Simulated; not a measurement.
# Timings for Mg4O4: PBE, CCSD(T) and more

Mg4O4 has 8 atoms, and is taken here as neutral and with spin multiplicity 1. A run at the CCSD(T)/def2-SVP level (128 basis functions) needed 40 s, on 4 threads of an Arm Neoverse V2, building on an earlier run. Every run below took under a minute.

Neighbour distances: Mg–Mg 2.85 to 3.13 Å, Mg–O 1.84 to 2.17 Å, O–O 1.59 Å. Single points, computed with an electronic-structure code. Settings: no search from other starts; started from an earlier run. Each run used 4 threads of an Arm Neoverse V2.

| Method | Basis | Energy (hartree) | Correlation energy (hartree) | HOMO–LUMO gap (eV) | Dipole (D) | Wall time | Notes |
| --- | --- | --- | --- | --- | --- | --- | --- |
| PBE-D4 | def2-TZVP (252 functions) | −1100.71267 | – | 1.43 | 2.36 | 3.7 s | also forces |
| r²SCAN-D4 | def2-TZVP (252 functions) | −1101.25656 | – | 1.63 | – | 6.5 s |  |
| CAM-B3LYP-D4 | def2-TZVP (252 functions) | −1101.40808 | – | 4.38 | – | 6.0 s |  |
| PBE0-D4 | def2-TZVP (252 functions) | −1100.74825 | – | 2.75 | – | 5.5 s |  |
| PBE-QIDH | def2-TZVP (252 functions) | −1100.56243 | – | – | – | 9.0 s | 8 frozen orbitals |
| CCSD(T) | def2-SVP (128 functions) | −1098.42321 | −0.95965 | – | – | 40 s | 8 frozen orbitals |

No ratio to PBE-D4/def2-TZVP is drawn for the higher levels, since the runs differ in settings.

The CCSD(T)/def2-SVP run was launched with `dft run in.yaml --threads 4 --pin off --events-out ev --progress --plain --max-ram 4787MiB`.

Each time is the wall time of a single run on a host shared with other jobs, which makes it rough. The times of the program are those of a development build of December 2026. The results hold for the settings shown, and need not be converged.
